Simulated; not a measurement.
# C4H5ClO2 at 2 levels of theory: results, times and hardware

C4H5ClO2 (SMILES O=COC1CC1Cl) has 12 atoms, and is taken here as neutral and with spin multiplicity 1. A run at the r²SCAN-D4/def2-SVP level (127 basis functions) needed 2.1 s, on 2 threads of an Intel Xeon at 2.7 GHz.

Neighbour distances: C–Cl 1.75 Å, C–O 1.19 to 1.41 Å, C–C 1.50 Å, C–H 1.08 to 1.10 Å. Single points, run with an electronic-structure code. Hardware for each run: 2 threads of an Intel Xeon at 2.7 GHz.
- r²SCAN-D4 (def2-SVP, 127 functions; no search from other starts): 2.1 s; energy −765.47988 hartree
- HF (STO-3G, 44 functions): 0.33 s; energy −754.73613 hartree

No ratio is drawn from the two times, since the runs differ in settings.

The r²SCAN-D4/def2-SVP run was launched with `dft run input.yaml --threads 2 --pin off --max-ram 4350MiB --events-out events.jsonl --progress --plain --runs-dir runs`.

Times are wall-clock times, each measured once on a host shared with other jobs, which makes it rough. The times of the program are those of a development build of December 2026. Unless noted, its times include a search for a lower state from other starts. The results hold for the settings shown, and need not be converged.
